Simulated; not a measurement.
# C3H5FGeN2 at 2 levels of theory: results, times and hardware

C3H5FGeN2 (SMILES Fc1cn[c]([GeH3])[nH]1) has 12 atoms, and is taken here as neutral and with spin multiplicity 1. A run at the r²SCAN-D4/def2-SVP level (141 basis functions) finished in 1.8 s, on 2 threads of an Intel Xeon 6975P-C (Granite Rapids).

Neighbour distances include: Ge–C 1.93 Å, C–F 1.33 Å, C–N 1.31 to 1.36 Å, C–C 1.36 Å. Single points, computed with an electronic-structure code. Each one ran with 2 threads of an Intel Xeon 6975P-C (Granite Rapids).
- r²SCAN-D4 (def2-SVP, 141 functions; no search from other starts): 1.8 s; energy −2402.97115 hartree, HOMO–LUMO gap 5.27 eV
- HF (STO-3G, 53 functions): 0.36 s; energy −2372.39623 hartree

No ratio is drawn from the two times, since the runs differ in settings.

The r²SCAN-D4/def2-SVP run was launched with `dft run input.yaml --threads 2 --pin off --max-ram 5220MiB --events-out events.jsonl --progress --plain --runs-dir runs`.

Each time is the wall time of a single run on a shared host, where other jobs can slow it. The program was a development build of December 2026, and later builds may differ in speed. Unless noted, its times include a search for a lower state from other starts. Results belong to these settings; their convergence is not shown here.
